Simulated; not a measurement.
Timings for BeB12N12: r²SCAN and HSE06

The system is a supercell of composition BeB12N12 with a charge of +2 per cell. A run at the HSE06 level (25 atoms, 1×1×1 shifted k mesh) needed 7.6 s, on one NVIDIA H100 GPU and 4 threads of an AMD EPYC 7R13 (Zen 3). Every run below took under ten seconds.

Cell: 25 atoms, edges of 5.099, 5.099 and 7.649 Å, angles of 60°, 5.63 Å³ per atom. Single points with forces, populations and analysis of states, computed with an electronic-structure code. Settings: a 1×1×1 shifted k mesh; no spin polarisation; symmetry off.

Method  Basis        Gap (eV)  Largest force (eV/Å)  Wall time  Hardware
r²SCAN  PAW, 500 eV  5.99      0.223                 4.0 s      4 threads, AMD EPYC 7R13 (Zen 3)
HSE06   PAW, 420 eV  6.96      0.114                 7.6 s      1 × NVIDIA H100 + 4 threads, AMD EPYC 7R13 (Zen 3)

No cost ratio is given, since the runs differ in hardware and settings. At one k point in this cell, the results of HSE06 may be off.

The HSE06 run was launched with:
    dft run in.yaml --threads 4 --pin off --max-ram 61750MiB --runs-dir r --events-out ev --progress --plain --backend cuda --devices 0, --max-vram 37GiB

Each time is the wall time of a single run on a host shared with other jobs, which makes it rough. Other jobs may have used the GPU too. The times of the program are those of a development build of December 2026. Gaps lie between the cell's highest filled and lowest empty level on the k mesh. The 1×1×1 mesh is coarse, and a denser one would cost more. Results belong to these settings; their convergence is not shown here.
